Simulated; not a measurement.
# Timings for SiNH3OCl: r²SCAN, CCSD(T) and more

SiNH3OCl (SMILES [NH3+][Si-]([O])Cl) has 7 atoms, and is taken here as neutral and with spin multiplicity 2. A run at the CCSD(T)/def2-SVP level (79 basis functions) needed 13 s, on 1 thread of an Arm Neoverse V2.

Neighbour distances: Si–Cl 2.14 Å, Si–O 1.55 Å, Si–N 2.06 Å, N–H 1.02 Å. Single points, computed with an electronic-structure code. Settings: unrestricted. Hardware for each run: 1 thread of an Arm Neoverse V2.

| Method | Basis | Energy (hartree) | Correlation energy (hartree) | Wall time | Notes |
| --- | --- | --- | --- | --- | --- |
| MP2 | def2-TZVPP (188 functions) | −880.38049 | −0.75502 | 9.6 s | 12 frozen orbitals |
| CCSD(T) | def2-SVP (79 functions) | −879.81565 | −0.62809 | 13 s | 12 frozen orbitals |

No cost ratio is given, since the runs differ in settings.

Another geometry was used too. Neighbour distances: Si–Cl 2.06 Å, Si–O 1.52 Å, Si–N 2.16 Å, N–H 1.01 to 1.02 Å. Single point, computed with an electronic-structure code. Settings: def2-SVP (79 functions); unrestricted; no search from other starts. r²SCAN-D4 took 3.3 s on 1 thread of an Arm Neoverse V2. Result: energy −881.05596 hartree.

The CCSD(T)/def2-SVP run was launched with `dft run input.yaml --threads 1 --pin off --max-ram 2610MiB --events-out events.jsonl --progress --plain --runs-dir runs`.

Each time is the wall time of a single run on a shared host, where other jobs can slow it. The times of the program are those of a development build of December 2026. Unless noted, its times include a search for a lower state from other starts. Results belong to these settings; their convergence is not shown here.
